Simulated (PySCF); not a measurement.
# C4H7BrN2Si: results and run times by method

C4H7BrN2Si (SMILES C[SiH2]n1cncc1Br) has 15 atoms, and is taken here as neutral and with spin multiplicity 1. An NMR calculation at the PBE0/pcSseg-1 level (202 basis functions) finished in 42 s in PySCF, on 1 thread of an Arm Neoverse V1. Every run below took under a minute.

Neighbour distances include: C–Br 1.87 Å, Si–N 1.77 Å, Si–C 1.89 Å, C–N 1.30 to 1.37 Å. NMR calculation with field gradients, run with PySCF 2.14.0 (with in-house routines). Settings: pcSseg-1 (202 functions); density fitting. PBE0 took 42 s on 1 thread of an Arm Neoverse V1. Result: mean C shielding 85.9 ppm, mean H shielding 27.84 ppm, HOMO–LUMO gap 6.76 eV.

Neighbour distances include: C–Br 1.87 Å, Si–N 1.77 Å, Si–C 1.89 Å, C–N 1.30 to 1.37 Å. NMR calculation with field gradients, computed with PySCF 2.14.0 (with in-house routines). Settings: pcSseg-1 (202 functions); density fitting; continuum solvent, water. ωB97X-D took 49 s on 1 thread of an Arm Neoverse V2. Result: mean C shielding 84.2 ppm, mean H shielding 27.86 ppm, HOMO–LUMO gap 10.47 eV.

Each time is the wall time of a single run on a shared host, where other jobs can slow it. Results belong to these settings; their convergence is not shown here.
